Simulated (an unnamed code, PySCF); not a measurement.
# Timings for CH4AgO: PBE, CCSD(T) and more

CH4AgO has 7 atoms, and is taken here with a charge of +1 and with spin multiplicity 1. A run at the CCSD(T)/def2-TZVPPD level (201 basis functions) needed 64 s in the unnamed code, on 4 threads of an Arm Neoverse V2.

Neighbour distances: Ag–O 2.20 Å, C–O 1.45 Å, O–H 0.96 Å, C–H 1.09 Å. Single points, computed with the unnamed code. Settings: core potential. Each one ran with 4 threads of an Arm Neoverse V2.

| Method | Basis | Energy (hartree) | Correlation energy (hartree) | HOMO–LUMO gap (eV) | Wall time | Notes |
| --- | --- | --- | --- | --- | --- | --- |
| BLYP-D4 | def2-TZVPPD (201 functions) | −262.44852 | – | – | 1.3 s |  |
| PBE-D4 | def2-TZVPPD (201 functions) | −262.38424 | – | – | 1.1 s |  |
| B97M-V | def2-TZVPPD (201 functions) | −262.47789 | – | – | 5.5 s |  |
| r²SCAN-D4 | def2-TZVPPD (201 functions) | −262.49481 | – | – | 2.1 s |  |
| HSE06-D4 | def2-TZVPPD (201 functions) | −262.37475 | – | – | 1.6 s |  |
| PBE0-D4 | def2-TZVPPD (201 functions) | −262.38172 | – | 5.55 | 1.4 s |  |
| ωB97M-V | def2-TZVPPD (201 functions) | −262.40352 | – | – | 4.4 s |  |
| B2PLYP | def2-TZVPPD (201 functions) | −262.34528 | – | – | 2.7 s | 2 frozen orbitals |
| MP2 | def2-QZVPPD (349 functions) | −262.19136 | −1.16634 | – | 7.0 s | 2 frozen orbitals |
| CCSD(T) | def2-TZVPPD (201 functions) | −262.09960 | −1.08126 | – | 64 s | 2 frozen orbitals |

At the same numerical settings on the same kind of machine, ωB97M-V/def2-TZVPPD took about 3.8 times as long as PBE-D4/def2-TZVPPD, B2PLYP/def2-TZVPPD about 2.3 times and CCSD(T)/def2-TZVPPD about 56 times. No ratio to PBE-D4/def2-TZVPPD is drawn for MP2/def2-QZVPPD, since the runs differ in settings.

Another geometry was used too. Neighbour distances: Ag–O 2.19 Å, C–O 1.44 Å, O–H 0.97 Å, C–H 1.10 Å. Single points, computed with PySCF 2.14.0 (with in-house routines). Settings: def2-TZVP (126 functions); density fitting; core potential. Each run used 1 thread of an AMD EPYC 7B13 (Zen 3).

| Method | Energy (hartree) | HOMO–LUMO gap (eV) |
| --- | --- | --- |
| OPBE | −262.75233 | 3.06 |
| r²SCAN-D3(BJ) | −262.49063 | 3.41 |
| HF | −261.01425 | 12.93 |
| BHandHLYP | −262.36065 | 7.92 |

The CCSD(T)/def2-TZVPPD run was launched with `dft run in.yaml --threads 4 --pin off --events-out ev --progress --plain --max-ram 9574MiB`.

Times are wall-clock times, each measured once on a shared host, where other jobs can slow it. The unnamed code was a development build of December 2026, and later builds may differ in speed. Unless noted, its times include a search for a lower state from other starts. Results belong to these settings; their convergence is not shown here.
